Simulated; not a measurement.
# The cost of calculations on C3H3BF2O

C3H3BF2O (SMILES C=C(C=O)B(F)F) has 10 atoms, and is taken here as neutral and with spin multiplicity 1. A run at the CCSD(T)/def2-SVP level (113 basis functions) finished in 22 s, on 2 threads of an Intel Xeon at 2.7 GHz.

Neighbour distances include: C–O 1.21 Å, B–F 1.31 to 1.33 Å, C–C 1.35 to 1.49 Å, B–C 1.56 Å. Single points, run with an electronic-structure code. Each one ran with 2 threads of an Intel Xeon at 2.7 GHz.

| Method | Basis | Energy (hartree) | Correlation energy (hartree) | Wall time | Notes |
| --- | --- | --- | --- | --- | --- |
| MP2 | def2-TZVPP (259 functions) | −415.33873 | −1.27820 | 12 s | 7 frozen orbitals |
| CCSD(T) | def2-SVP (113 functions) | −414.63372 | −1.07174 | 22 s | 7 frozen orbitals |

No cost ratio is given, since the runs differ in settings.

Another geometry was used too. Neighbour distances include: C–O 1.20 Å, B–F 1.32 Å, C–C 1.34 to 1.49 Å, B–C 1.56 Å. Single point, computed with an electronic-structure code. Settings: def2-SVP (113 functions); no search from other starts. r²SCAN-D4 took 2.5 s on 2 threads of an Intel Xeon at 2.7 GHz. Result: energy −415.45819 hartree.

The CCSD(T)/def2-SVP run was launched with `dft run input.yaml --threads 2 --pin off --max-ram 4350MiB --events-out events.jsonl --progress --plain --runs-dir runs`.

Each time is the wall time of a single run on a host shared with other jobs, which makes it rough. The times of the program are those of a development build of December 2026. Unless noted, its times include a search for a lower state from other starts. The results hold for the settings shown, and need not be converged.
